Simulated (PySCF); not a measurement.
# Timings for C2H6Cl2Si2: PBE, B3LYP and more

C2H6Cl2Si2 (SMILES [SiH3][SiH2]C=C(Cl)Cl) has 12 atoms, and is taken here as neutral and with spin multiplicity 1. An NMR calculation at the B3LYP/pcSseg-1 level (160 basis functions) finished in 18 s in PySCF, on 1 thread of an Arm Neoverse V1.

Neighbour distances include: Si–Si 2.35 Å, C–Cl 1.72 to 1.73 Å, Si–C 1.88 Å, C–C 1.34 Å. NMR calculations, computed with PySCF 2.14.0 (with in-house routines). Settings: pcSseg-1 (160 functions); density fitting. Hardware for each run: 1 thread of an Arm Neoverse V1.

| Method | Mean C shielding (ppm) | Mean H shielding (ppm) | HOMO–LUMO gap (eV) | Wall time |
| --- | --- | --- | --- | --- |
| KT3 | 53.1 | 27.24 | 4.44 | 24 s |
| PBE | 41.5 | 26.94 | 4.35 | 24 s |
| B3LYP | 36.0 | 27.25 | 5.95 | 18 s |
| B97-2 | 45.4 | 27.22 | 6.08 | 18 s |
| PBE0 | 43.1 | 27.04 | 6.35 | 16 s |

On like hardware and at like settings, PBE0 took about 0.67 times as long as PBE. A ratio under one can come from fewer iterations or a quieter host.

Times are wall-clock times, each measured once on a shared host, where other jobs can slow it. The results hold for the settings shown, and need not be converged.
